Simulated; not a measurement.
How long does r²SCAN take for SnGeH3F?

SnGeH3F (SMILES [F][SnH]=[GeH2]) has 6 atoms, and is taken here as neutral and with spin multiplicity 1. A run at the r²SCAN-D4/def2-SVP level (87 basis functions) finished in 1.2 s, on 1 thread of an Intel Xeon 6975P-C (Granite Rapids). Every run below took under ten seconds.

Neighbour distances: Sn–Ge 2.68 Å, Sn–F 2.04 Å, Sn–H 1.94 Å, Ge–H 1.62 Å. Single points, computed with an electronic-structure code. Each run used 1 thread of an Intel Xeon 6975P-C (Granite Rapids).

Method     Basis                    Energy (hartree)  HOMO–LUMO gap (eV)  Wall time  Notes
r²SCAN-D4  def2-SVP (87 functions)  −2392.60602       2.43                1.2 s      no search from other starts; core potential
HF         STO-3G (53 functions)    −8114.69963       –                   0.50 s

No ratio is drawn from the two times, since the runs differ in settings.

The r²SCAN-D4/def2-SVP run was launched with:
    dft run input.yaml --threads 1 --pin off --max-ram 2610MiB --events-out events.jsonl --progress --plain --runs-dir runs

Times are wall-clock times, each measured once on a host shared with other jobs, which makes it rough. The program was a development build of December 2026, and later builds may differ in speed. Unless noted, its times include a search for a lower state from other starts. The results hold for the settings shown, and need not be converged.
